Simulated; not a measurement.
# How long does r²SCAN take for AuAl3?

The system is a crystal of composition AuAl3. A relaxation of cell and atoms at the r²SCAN level (8 atoms, 6×6×8 k mesh) took 1.9 min, on 1 thread of an Intel Xeon Platinum 8259CL (Cascade Lake).

Starting cell: 8 atoms, space group P6_3/mmc, edges of 5.780, 5.780 and 4.639 Å, angles of 90°, 90° and 120°, 16.78 Å³ per atom. Relaxations of cell and atoms, run with an electronic-structure code. Settings: a 6×6×8 k mesh; no spin polarisation.

| Method | Basis | Relaxed volume (Å³/atom) | Gap (eV) | Wall time | Hardware | Notes |
| --- | --- | --- | --- | --- | --- | --- |
| PBE | PAW, 420 eV | 16.88 | none | 1.8 min | 1 thread, Arm Neoverse N1 |  |
| r²SCAN | PAW, 500 eV | 16.17 | none | 1.9 min | 1 thread, Intel Xeon Platinum 8259CL (Cascade Lake) | also fields on a grid |

No ratio is drawn from the two times, since the runs differ in hardware and settings.

The r²SCAN run was launched with `dft run input.yaml --threads 1 --pin off --max-ram 3072MiB --backend cpu --events-out ev --progress --plain --runs-dir out`.

Each time is the wall time of a single run on a shared host, where other jobs can slow it. The program was a development build of December 2026, and later builds may differ in speed. The results hold for the settings shown, and need not be converged.
